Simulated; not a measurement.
# How long does CCSD(T) take for SiNH4S?

SiNH4S has 7 atoms, and is taken here with a charge of +1 and with spin multiplicity 1. A run at the CCSD(T)/def2-TZVPP level (171 basis functions) took 18 s, on 2 threads of an Arm Neoverse V2. Every run below took under a minute.

Neighbour distances: Si–S 2.09 Å, Si–N 2.00 Å, S–H 1.35 Å, N–H 1.02 Å. Single points, run with an electronic-structure code. Settings: def2-TZVPP (171 functions). Hardware for each run: 2 threads of an Arm Neoverse V2.
- PBE-D4: 1.4 s; energy −744.27678 hartree
- r²SCAN-D4: 2.9 s; energy −744.57016 hartree
- B3LYP-D4: 2.0 s; energy −744.70658 hartree
- PBE0-D4: 1.9 s; energy −744.33588 hartree, HOMO–LUMO gap 5.03 eV
- ωB97M-V: 6.0 s; energy −744.59338 hartree
- CCSD(T) (11 frozen orbitals): 18 s; energy −743.63216 hartree, correlation energy −0.55422 hartree

At the same numerical settings on the same kind of machine, r²SCAN-D4 took about 2.0 times as long as PBE-D4, ωB97M-V about 4.3 times and CCSD(T) about 13 times.

The CCSD(T) run was launched with `dft run in.yaml --threads 2 --pin off --events-out ev --progress --plain --max-ram 4352MiB`.

Each time is the wall time of a single run on a shared host, where other jobs can slow it. The program was a development build of December 2026, and later builds may differ in speed. Unless noted, its times include a search for a lower state from other starts. Results belong to these settings; their convergence is not shown here.
